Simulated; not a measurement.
# What r²SCAN and PBE0 cost for CH4FOSi

CH4FOSi (SMILES C[Si+](O)F) has 8 atoms, and is taken here with a charge of +1 and with spin multiplicity 3, which need not be its ground state. A run at the PBE0/def2-TZVPD level (196 basis functions) finished in 71 s, on 1 thread of an AMD EPYC (Zen 3).

Neighbour distances include: Si–F 1.58 Å, Si–O 1.58 Å, Si–C 1.80 Å, O–H 0.97 Å. Single point, run with an electronic-structure code. Settings: def2-TZVPD (196 functions); unrestricted. PBE0 took 71 s on 1 thread of an AMD EPYC (Zen 3). Result: energy −504.38273 hartree.

Another geometry was used too. Neighbour distances include: Si–F 1.57 Å, Si–O 1.56 Å, Si–C 1.85 Å, O–H 0.97 Å. Single point, computed with an electronic-structure code. Settings: def2-SVP (80 functions); unrestricted; no search from other starts. r²SCAN-D4 took 14 s on 1 thread of an AMD EPYC (Zen 3). Result: energy −504.22794 hartree.

The PBE0/def2-TZVPD run was launched with `dft run input.yaml --threads 1 --pin off --max-ram 2610MiB --events-out events.jsonl --progress --plain --runs-dir runs`.

Each time is the wall time of a single run on a host shared with other jobs, which makes it rough. The program was a development build of December 2026, and later builds may differ in speed. Unless noted, its times include a search for a lower state from other starts. Results belong to these settings; their convergence is not shown here.
